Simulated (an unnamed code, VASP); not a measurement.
# How long does G₀W₀@PBE take for Ca2TeS?

The system is a crystal of composition Ca2TeS. A run at the G₀W₀@PBE level (4 atoms, 4×4×2 k mesh) took 13 min in VASP, with 1 MPI rank on an AMD EPYC (Zen 5).

Cell: 4 atoms, space group P4/mmm, edges of 4.297, 4.297 and 6.077 Å, angles of 90°, 28.06 Å³ per atom. Single points, computed with VASP 6.6.1. Settings: no spin polarisation.

| Method | Basis | k mesh | Gap (eV) | Pressure (GPa) | Wall time | Hardware | Notes |
| --- | --- | --- | --- | --- | --- | --- | --- |
| PBE | PAW (Ca_sv, S, Te), 520 eV | 6×6×4 | 1.77 | 0.5 | 49 s | 1 MPI rank, AMD EPYC (Zen 5) | also forces, stress and fields on a grid |
| r²SCAN | PAW (Ca_sv, S, Te), 520 eV | 6×6×4 | 2.19 | 0.2 | 3.2 min | 1 MPI rank, AMD EPYC (Zen 5) | also forces, stress and fields on a grid |
| HSE06 | PAW (Ca_sv, S, Te), 520 eV | 4×4×2 | 2.66 | 0.2 | 33 min | 1 MPI rank, Intel Xeon Platinum 8375C (Ice Lake) | also forces and stress |
| HSE06 | PAW (Ca_sv, S, Te), 400 eV | 4×4×4 | 2.66 | 0.1 | 51 min | 1 MPI rank, AMD EPYC (Zen 5) | also forces, stress and fields on a grid |
| G₀W₀@LDA | PAW (Ca_sv_GW, S_GW, Te_GW), 500 eV | 2×2×2 | 2.78 | – | 4.7 min | 1 MPI rank, AMD EPYC (Zen 5) | 80 bands; screening to 60 eV; PRECFOCK = Fast |
| G₀W₀@PBE | PAW (Ca_sv_GW, S_GW, Te_GW), 500 eV | 4×4×2 | 3.10 | – | 13 min | 1 MPI rank, AMD EPYC (Zen 5) | 198 bands; screening to 80 eV; PRECFOCK = Fast |
| G₀W₀@PBEsol | PAW (Ca_sv_GW, S_GW, Te_GW), 500 eV | 2×2×2 | 2.79 | – | 6.9 min | 1 MPI rank, AMD EPYC (Zen 5) | 309 bands; screening to 60 eV; PRECFOCK = Fast |

On like hardware and at like settings, r²SCAN took about 4.0 times as long as PBE. No ratio to PBE is drawn for the other higher levels, since the runs differ in hardware or settings. The gap is 0.42 eV wider with r²SCAN than with PBE. The 2.78 eV of G₀W₀@LDA is a quasiparticle gap; its starting point has 1.53 eV. The times of r²SCAN, HSE06 (4×4×2 mesh) and HSE06 (4×4×4 mesh) include a first step with PBE, which took 46 s, 30 s and 20 s. Of the 6.9 min for G₀W₀@PBEsol, the GW step itself took 1.8 min.

The cell is the same as above. Single points, run with the unnamed code. Settings: no spin polarisation.

| Method | Basis | k mesh | Gap (eV) | Pressure (GPa) | Hardware | Notes |
| --- | --- | --- | --- | --- | --- | --- |
| PBE | PAW, 420 eV | 6×6×4 | 1.78 | 0.3 | 2 threads, Arm Neoverse V2 | also forces, stress and bands on a path |
| r²SCAN | PAW, 500 eV | 4×4×4 | 2.20 | 0.0 | 4 threads, Arm Neoverse N1 | also forces and stress |
| HSE06 | PAW, 420 eV | 4×4×2 | 2.65 | 0.2 | 4 threads, Intel Xeon 6975P-C (Granite Rapids) | also forces, stress and bands on a path |
| G₀W₀@PBE | PAW, 420 eV | 4×4×2 | 3.32 | – | 2 threads, Arm Neoverse V1 | 775 empty bands; screening to 210 eV; contour deformation |

No ratio to PBE is drawn for r²SCAN, HSE06 or G₀W₀@PBE, since the runs differ in hardware and settings. The 3.32 eV of G₀W₀@PBE is a quasiparticle gap; its starting point has 1.77 eV.

Starting cell: 4 atoms, space group P4/mmm, edges of 4.308, 4.308 and 6.093 Å, angles of 90°, 28.27 Å³ per atom. Relaxation of cell and atoms, run with VASP 6.6.1. Settings: plane waves to 550 eV with PAW (Ca_sv, S, Te); a 6×6×4 k mesh; no spin polarisation. r²SCAN took 11 min with 1 MPI rank on an AMD EPYC (Zen 5). Result: relaxed volume 28.18 Å³/atom, gap 2.20 eV.

The time of r²SCAN includes a first relaxation with PBE, which took 67 s.

Each step of the G₀W₀@PBE (VASP) run was launched with `mpirun -np 1 vasp_std > vasp.out`.

Each time is the wall time of a single run on a shared host, where other jobs can slow it. The unnamed code was a development build of December 2026. Gaps are read on the k mesh, which can miss the band edges. The 2×2×2 mesh is coarse, and a denser one would cost more. Results belong to these settings; their convergence is not shown here.
